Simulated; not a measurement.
# The cost of calculations on C5H10CuN3

C5H10CuN3 (SMILES Cn1ccn(C)[c+]1[Cu-][NH2]) has 19 atoms, and is taken here as neutral and with spin multiplicity 1. A run at the CCSD(T)/def2-TZVPP level (452 basis functions) needed 1.9 min, on one NVIDIA H100 GPU and 4 threads of an AMD EPYC 7R13 (Zen 3). Every run below took under five minutes.

Neighbour distances include: Cu–N 1.83 Å, Cu–C 1.89 Å, C–N 1.35 to 1.44 Å, C–C 1.35 Å. Single points, run with an electronic-structure code.

| Method | Basis | Energy (hartree) | Correlation energy (hartree) | HOMO–LUMO gap (eV) | Dipole (D) | Wall time | Hardware | Notes |
| --- | --- | --- | --- | --- | --- | --- | --- | --- |
| LDA | def2-TZVPP (452 functions) | −1995.60437 | – | 2.35 | – | 3.0 s | 1 × NVIDIA H100 + 4 threads, AMD EPYC 7R13 (Zen 3) |  |
| revPBE-D4 | def2-TZVPP (452 functions) | −2001.34107 | – | 2.35 | – | 3.8 s | 1 × NVIDIA H100 + 4 threads, AMD EPYC 7R13 (Zen 3) |  |
| B97M-V | def2-TZVPP (452 functions) | −2001.12427 | – | 2.69 | – | 6.5 s | 1 × NVIDIA H100 + 4 threads, AMD EPYC 7R13 (Zen 3) |  |
| r²SCAN-D4 | def2-TZVPP (452 functions) | −2001.27501 | – | 2.68 | 7.32 | 5.5 s | 1 × NVIDIA H100 + 4 threads, AMD EPYC 7R13 (Zen 3) | also forces |
| HF | STO-3G (68 functions) | −1974.33362 | – | – | – | 4.8 s | 4 threads, AMD EPYC 7R13 (Zen 3) |  |
| CAM-B3LYP-D4 | def2-TZVPP (452 functions) | −2001.42056 | – | 6.90 | – | 4.8 s | 1 × NVIDIA H100 + 4 threads, AMD EPYC 7R13 (Zen 3) |  |
| HSE06-D4 | def2-TZVPP (452 functions) | −2000.80272 | – | 3.66 | – | 4.3 s | 1 × NVIDIA H100 + 4 threads, AMD EPYC 7R13 (Zen 3) |  |
| PBE0-D4 | def2-TZVPP (452 functions) | −2000.82671 | – | 4.44 | – | 4.1 s | 1 × NVIDIA H100 + 4 threads, AMD EPYC 7R13 (Zen 3) |  |
| B2PLYP | def2-TZVPP (452 functions) | −2000.90255 | – | – | – | 9.5 s | 1 × NVIDIA H100 + 4 threads, AMD EPYC 7R13 (Zen 3) | 17 frozen orbitals |
| MP2 | def2-QZVPP (856 functions) | −1999.74323 | −2.13977 | – | – | 16 s | 1 × NVIDIA H100 + 4 threads, AMD EPYC 7R13 (Zen 3) | 17 frozen orbitals |
| RPA@PBE | def2-TZVPP (452 functions) | −2000.39077 | −2.97455 | – | – | 5.5 s | 1 × NVIDIA H100 + 4 threads, AMD EPYC 7R13 (Zen 3) | 17 frozen orbitals |
| CCSD(T) | def2-TZVPP (452 functions) | −1999.60564 | −2.05902 | – | – | 1.9 min | 1 × NVIDIA H100 + 4 threads, AMD EPYC 7R13 (Zen 3) | 17 frozen orbitals |

No ratio to LDA/def2-TZVPP is drawn for the higher levels, because of different settings or a GPU on a shared host.

The CCSD(T)/def2-TZVPP run was launched with `dft run in.yaml --threads 4 --pin off --events-out ev --progress --plain --max-ram 46080MiB --backend cuda --devices 0, --max-vram 37GiB`.

Each time is the wall time of a single run on a host shared with other jobs, which makes it rough. Other jobs may have used the GPU too. The program was a development build of December 2026, and later builds may differ in speed. Unless noted, its times include a search for a lower state from other starts. The results hold for the settings shown, and need not be converged.
